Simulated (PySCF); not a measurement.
# C4H11OPSi2 at 2 levels of theory: results, times and hardware

C4H11OPSi2 (SMILES CCO[SiH]1C=C[SiH2]P1) has 19 atoms, and is taken here as neutral and with spin multiplicity 1. An NMR calculation at the PBE0/pcSseg-1 level (212 basis functions) needed 2.1 min in PySCF, on 1 thread of an Intel Xeon at 2.5 GHz. Every run below took under five minutes.

Neighbour distances include: Si–P 2.24 to 2.25 Å, Si–O 1.62 Å, Si–C 1.89 Å, C–O 1.40 Å. NMR calculations, computed with PySCF 2.14.0 (with in-house routines). Settings: pcSseg-1 (212 functions); density fitting. Each run used 1 thread of an Intel Xeon at 2.5 GHz.

| Method | Mean C shielding (ppm) | Mean H shielding (ppm) | HOMO–LUMO gap (eV) | Wall time | Notes |
| --- | --- | --- | --- | --- | --- |
| B97-D | 84.1 | 27.86 | 4.53 | 95 s | continuum solvent, acetonitrile |
| PBE0 | 86.3 | 27.81 | 6.45 | 2.1 min |  |

No ratio is drawn from the two times, since the runs differ in settings.

Each time is the wall time of a single run on a host shared with other jobs, which makes it rough. Results belong to these settings; their convergence is not shown here.
